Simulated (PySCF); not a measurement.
# The cost of calculations on C5H3F3O

C5H3F3O (SMILES O=C1CC=C1C(F)(F)F) has 12 atoms, and is taken here as neutral and with spin multiplicity 1. A run at the B3LYP/def2-SVP level (141 basis functions) took 5.9 s in PySCF, on 1 thread of an Arm Neoverse V2. Every run below took under a minute.

Neighbour distances: C–F 1.34 Å, C–O 1.19 Å, C–C 1.34 to 1.55 Å, C–H 1.07 to 1.09 Å. Single point, computed with PySCF 2.14.0 (with in-house routines). Settings: def2-SVP (141 functions); density fitting; continuum solvent, acetone. B3LYP took 5.9 s on 1 thread of an Arm Neoverse V2. Result: energy −566.61561 hartree, HOMO–LUMO gap 5.51 eV, dipole 5.05 D.

The geometry is the same as above. NMR calculation with field gradients, computed with PySCF 2.14.0 (with in-house routines). Settings: pcSseg-1 (168 functions); density fitting; continuum solvent, acetone. KT2 took 14 s on 1 thread of an Arm Neoverse V2. Result: mean C shielding 53.9 ppm, mean H shielding 26.23 ppm, HOMO–LUMO gap 3.64 eV.

Each time is the wall time of a single run on a shared host, where other jobs can slow it. Results belong to these settings; their convergence is not shown here.
